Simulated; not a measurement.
Timings for AgB2GeH: HF and r²SCAN

AgB2GeH has 5 atoms, and is taken here as neutral and with spin multiplicity 1. A run at the r²SCAN-D4/def2-SVP level (96 basis functions) took 6.3 s, on 2 threads of an AMD EPYC (Zen 3).

Neighbour distances: Ag–B 2.18 to 2.26 Å, B–Ge 1.90 Å, B–B 1.51 Å, B–H 1.17 Å. Single points, run with an electronic-structure code. Each one ran with 2 threads of an AMD EPYC (Zen 3).

Method     Basis                    Energy (hartree)  Wall time  Notes
r²SCAN-D4  def2-SVP (96 functions)  −2273.88046       6.3 s      no search from other starts; core potential
HF         STO-3G (56 functions)    −7247.42684       11 s

No cost ratio is given, since the runs differ in settings.

The r²SCAN-D4/def2-SVP run was launched with:
    dft run input.yaml --threads 2 --pin off --max-ram 4350MiB --events-out events.jsonl --progress --plain --runs-dir runs

Each time is the wall time of a single run on a host shared with other jobs, which makes it rough. The times of the program are those of a development build of December 2026. Unless noted, its times include a search for a lower state from other starts. The results hold for the settings shown, and need not be converged.
